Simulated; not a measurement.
# Timings for Sn4Ge2H12: PBE, PBE0 and more

Sn4Ge2H12 has 18 atoms, and is taken here with a charge of +1 and with spin multiplicity 2. A run at the PBE0-D4/def2-TZVP level (368 basis functions) needed 44 s, on 4 threads of an Intel Xeon Platinum 8488C (Sapphire Rapids). Every run below took under a minute.

Neighbour distances include: Sn–Sn 2.81 Å, Sn–Ge 2.63 Å, Ge–Ge 2.45 Å, Sn–H 1.73 to 1.74 Å. Single points, run with an electronic-structure code. Settings: def2-TZVP (368 functions); unrestricted; no search from other starts; core potential. Each run used 4 threads of an Intel Xeon Platinum 8488C (Sapphire Rapids).
- PBE-D4 (started from an earlier run): 13 s; energy −5017.52259 hartree
- B97M-V (started from an earlier run): 43 s; energy −5017.39543 hartree
- PBE0-D4: 44 s; energy −5017.67640 hartree

No ratio to PBE-D4 is drawn for B97M-V or PBE0-D4, because of different settings or a start from an earlier run.

The PBE0-D4 run was launched with `dft run in.yaml --threads 4 --pin off --events-out ev --progress --plain --max-ram 6963MiB`.

Times are wall-clock times, each measured once on a host shared with other jobs, which makes it rough. The program was a development build of December 2026, and later builds may differ in speed. Results belong to these settings; their convergence is not shown here.
